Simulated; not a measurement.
# LuRu2Sn: results and run times by method

The system is a crystal of composition LuRu2Sn. A relaxation of cell and atoms at the r²SCAN level (4 atoms, 12×12×12 k mesh) took 2.6 min, on 1 thread of an Arm Neoverse V2. Every run below took under five minutes.

Starting cell: 4 atoms, space group Fm-3m, edges of 4.633 Å, angles of 60°, 17.57 Å³ per atom. Relaxations of cell and atoms, run with an electronic-structure code. Settings: a 12×12×12 k mesh; no spin polarisation.
- PBE (plane waves to 420 eV with PAW): 61 s on 1 thread of an Intel Xeon Platinum 8259CL (Cascade Lake); relaxed volume 17.55 Å³/atom, no gap
- r²SCAN (plane waves to 500 eV with PAW): 2.6 min on 1 thread of an Arm Neoverse V2; relaxed volume 17.15 Å³/atom, no gap

No cost ratio is given, since the runs differ in hardware and settings.

The r²SCAN run was launched with `dft run input.yaml --threads 1 --pin off --max-ram 2560MiB --backend cpu --events-out ev --progress --plain --runs-dir out`.

Each time is the wall time of a single run on a host shared with other jobs, which makes it rough. The program was a development build of December 2026, and later builds may differ in speed. Results belong to these settings; their convergence is not shown here.
